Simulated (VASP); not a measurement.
# The cost of calculations on ThSb

The system is a crystal of composition ThSb. A run at the r²SCAN level (4 atoms, 8×8×4 k mesh) needed 20 min in VASP, with 1 MPI rank on an AMD EPYC (Zen 5).

Cell: 4 atoms, space group P4_2/mmc, edges of 4.366, 4.366 and 8.791 Å, angles of 90°, 41.90 Å³ per atom. Single points with forces and stress, run with VASP 6.6.1. Settings: an 8×8×4 k mesh; no spin polarisation.

| Method | Basis | Gap (eV) | Pressure (GPa) | Wall time | Hardware |
| --- | --- | --- | --- | --- | --- |
| LDA | PAW (Sb, Th), 500 eV | none | −2.8 | 2.9 min | 1 MPI rank, Intel Xeon |
| PBEsol | PAW (Sb, Th), 500 eV | none | −1.9 | 3.1 min | 1 MPI rank, Intel Xeon |
| r²SCAN | PAW (Sb, Th), 800 eV | none | 0.4 | 20 min | 1 MPI rank, AMD EPYC (Zen 5) |

No ratio to LDA is drawn for r²SCAN, since the runs differ in hardware and settings. The time of r²SCAN includes a first step with PBE, which took 5.8 min.

Each step of the r²SCAN run was launched with `mpirun -np 1 vasp_std > vasp.out`.

Times are wall-clock times, each measured once on a host shared with other jobs, which makes it rough. Results belong to these settings; their convergence is not shown here.
